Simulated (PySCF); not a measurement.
# What WP04 and PBE0 cost for C5H9FO2

C5H9FO2 (SMILES CC1COC(F)OC1) has 17 atoms, and is taken here as neutral and with spin multiplicity 1. An NMR calculation at the PBE0/pcSseg-1 level (181 basis functions) finished in 66 s in PySCF, on 1 thread of an Intel Xeon at 2.5 GHz. Every run below took under five minutes.

Neighbour distances: C–F 1.38 Å, C–O 1.37 to 1.42 Å, C–C 1.52 to 1.53 Å, C–H 1.10 Å. NMR calculations, run with PySCF 2.14.0 (with in-house routines). Settings: pcSseg-1 (181 functions); density fitting. Each one ran with 1 thread of an Intel Xeon at 2.5 GHz.
- PBE0 (continuum solvent, tetrahydrofuran): 66 s; mean C shielding 126.5 ppm, mean H shielding 28.26 ppm, HOMO–LUMO gap 9.48 eV
- WP04 (continuum solvent, chloroform): 65 s; mean C shielding 111.8 ppm, mean H shielding 28.62 ppm, HOMO–LUMO gap 9.10 eV

No ratio is drawn from the two times, since the runs differ in settings.

Times are wall-clock times, each measured once on a shared host, where other jobs can slow it. The results hold for the settings shown, and need not be converged.
